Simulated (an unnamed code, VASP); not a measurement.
# How long does HSE06 take for MgI2?

The system is a crystal of composition MgI2. A run at the HSE06 level (6 atoms, 6×6×2 k mesh) needed 62 s in the unnamed code, on 4 threads of an Arm Neoverse V1.

Cell: 6 atoms, space group P6_3/mmc, edges of 4.055, 4.055 and 14.504 Å, angles of 90°, 90° and 120°, 34.43 Å³ per atom. Single points with forces and stress, run with the unnamed code. Settings: no spin polarisation.
- PBE (plane waves to 420 eV with PAW; 6×6×2 mesh; also fields on a grid): 2.6 s on 4 threads of an Arm Neoverse V1; gap 2.59 eV, pressure 1.1 GPa, largest force 0.003 eV/Å
- r²SCAN (plane waves to 500 eV with PAW; 12×12×2 mesh; also bands on a path): 28 s on 2 threads of an Arm Neoverse V1; gap 3.12 eV, pressure 0.6 GPa, largest force 0.026 eV/Å
- HSE06 (plane waves to 420 eV with PAW; 6×6×2 mesh; also fields on a grid): 62 s on 4 threads of an Arm Neoverse V1; gap 3.45 eV, pressure 0.4 GPa, largest force 0.122 eV/Å

On like hardware and at like settings, HSE06 took about 23 times as long as PBE. No ratio to PBE is drawn for r²SCAN, since the runs differ in hardware and settings. The gap is 0.86 eV wider with HSE06 than with PBE.

Starting cell: 6 atoms, space group P6_3/mmc, edges of 4.033, 4.033 and 14.692 Å, angles of 90°, 90° and 120°, 34.49 Å³ per atom. Relaxation of cell and atoms, run with VASP 6.6.1. Settings: plane waves to 660 eV with PAW (I, Mg); a 6×6×2 k mesh; no spin polarisation. r²SCAN+rVV10 result: relaxed volume 34.53 Å³/atom, gap 3.05 eV.

The HSE06 run was launched with `dft run input.yaml --threads 4 --pin off --max-ram 4608MiB --backend cpu --events-out ev --progress --plain --runs-dir out`.

Each time is the wall time of a single run on a host shared with other jobs, which makes it rough. The unnamed code was a development build of December 2026, and later builds may differ in speed. Gaps are read on the k mesh, which can miss the band edges. The results hold for the settings shown, and need not be converged.
